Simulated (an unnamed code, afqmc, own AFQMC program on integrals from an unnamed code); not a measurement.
# AlNH at 17 levels of theory: results, times and hardware

AlNH has 3 atoms, and is taken here as neutral and with spin multiplicity 4, which need not be its ground state.

Neighbour distances: Al–N 1.92 Å, Al–H 1.61 Å. The geometry need not be a minimum. Single points, run with the unnamed code.

| Method | Basis | Energy (hartree) | Correlation energy (hartree) | Wall time | Hardware | Notes |
| --- | --- | --- | --- | --- | --- | --- |
| PBE | cc-pVDZ (37 functions) | −297.40445 | – | 1.7 s | 1 thread, Arm Neoverse V1 | unrestricted |
| r²SCAN | cc-pVDZ (37 functions) | −297.55628 | – | 2.7 s | 1 thread, Arm Neoverse V1 | unrestricted |
| HF | cc-pVDZ (37 functions) | −296.85436 | – | 0.48 s | 1 thread, Arm Neoverse V1 | unrestricted |
| B3LYP | cc-pVDZ (37 functions) | −297.63416 | – | 1.4 s | 1 thread, Arm Neoverse V1 | unrestricted |
| PBE0 | cc-pVDZ (37 functions) | −297.43438 | – | 1.5 s | 1 thread, Arm Neoverse V1 | unrestricted |
| ωB97M-V | cc-pVDZ (37 functions) | −297.57370 | – | 6.5 s | 1 thread, Arm Neoverse V1 | unrestricted |
| B2PLYP | cc-pVDZ (37 functions) | −297.44093 | – | 1.5 s | 1 thread, Arm Neoverse V1 | 6 frozen orbitals; unrestricted |
| MP2 | 6-31G* (36 functions) | −296.97012 | −0.13319 | 0.36 s | 1 thread, Arm Neoverse V1 | 6 frozen orbitals; unrestricted |
| RPA@PBE | cc-pVDZ (37 functions) | −297.13192 | −0.29933 | 2.3 s | 1 thread, Arm Neoverse V1 | 6 frozen orbitals; unrestricted |
| SC-NEVPT2(7,5) | 6-31G (24 functions) | −296.87596 | – | 0.60 s | 1 thread, Arm Neoverse V1 | restricted open-shell |
| CCSD(T) | cc-pVDZ (37 functions) | −297.02834 | −0.17398 | 1.6 s | 1 thread, Arm Neoverse V1 | 6 frozen orbitals; unrestricted |
| CCSD(T) | def2-QZVPP (157 functions) | −297.11972 | −0.22933 | 17 s | 4 threads, Arm Neoverse V1 | 6 frozen orbitals; unrestricted |
| CCSDT | 6-31G (24 functions) | −296.90283 | −0.09999 | 2.8 s | 1 thread, Arm Neoverse V1 | 6 frozen orbitals; unrestricted |
| CCSDT(Q) | cc-pVDZ (37 functions) | −297.02967 | −0.17530 | 12 s | 1 thread, Arm Neoverse V1 | 6 frozen orbitals; unrestricted |
| CCSDTQ | 6-31G (24 functions) | −296.90301 | −0.10017 | 29 s | 1 thread, Arm Neoverse V2 | 6 frozen orbitals; unrestricted |
| full CI | 6-31G (24 functions) | −296.90297 | – | 2.2 min | 1 thread, Arm Neoverse V1 | 6 frozen orbitals; restricted open-shell |

No ratio to PBE/cc-pVDZ is drawn for the higher levels, because of different hardware or settings or searches for a lower state. CCSDT(Q)/cc-pVDZ lies 1.33 millihartree below CCSD(T)/cc-pVDZ.

Another geometry was used too. Neighbour distances: Al–N 1.73 Å, Al–H 1.58 Å. Single point, computed with afqmc (an in-house AFQMC program). Settings: cc-pVQZ (144 functions); unrestricted; 9 correlated electrons; integrals made beforehand; AFQMC/HF (phaseless, with the HF trial state; statistical error 1.57 millihartree) on one NVIDIA H100 GPU and 2 threads of an AMD EPYC 7R13 (Zen 3). Result: energy −297.05043 hartree.

The geometry is the same as just above. Single points, run with the unnamed code. Settings: unrestricted.

| Method | Basis | Energy (hartree) | Wall time | Hardware | Notes |
| --- | --- | --- | --- | --- | --- |
| PBE | cc-pVTZ (78 functions) | −297.37063 | 7.0 s | 1 thread, AMD EPYC 7R13 (Zen 3) |  |
| B97M-V | def2-QZVPP (157 functions) | −297.52560 | 17 s | 1 × NVIDIA H100 + 2 threads, AMD EPYC 7R13 (Zen 3) |  |
| PBE0 | def2-QZVPP (157 functions) | −297.41147 | 6.5 s | 1 × NVIDIA H100 + 2 threads, AMD EPYC 7R13 (Zen 3) |  |
| B2PLYP | def2-QZVPP (157 functions) | −297.43511 | 9.5 s | 1 × NVIDIA H100 + 2 threads, AMD EPYC 7R13 (Zen 3) | 6 frozen orbitals |

No ratio to PBE/cc-pVTZ is drawn for B97M-V/def2-QZVPP, PBE0/def2-QZVPP or B2PLYP/def2-QZVPP, since the runs differ in hardware and settings.

The AFQMC/HF/cc-pVQZ run was launched with `afqmc ham --method phaseless --trial hf --walkers 200 --populations 10 --least-time 40 --time-step 0.005 --steps-per-block 20 --equilibration-blocks 112 --max-blocks 4000 --target-error 0.0009000000000000001 --factor-cut 1e-05 --start spin_pure --seed 768 --taylor-order 6`.

Times are wall-clock times, each measured once on a shared host, where other jobs can slow it. Other jobs may have used the GPU too. The times of the unnamed code are those of a development build of December 2026. Unless noted, its times include a search for a lower state from other starts. Results belong to these settings; their convergence is not shown here.
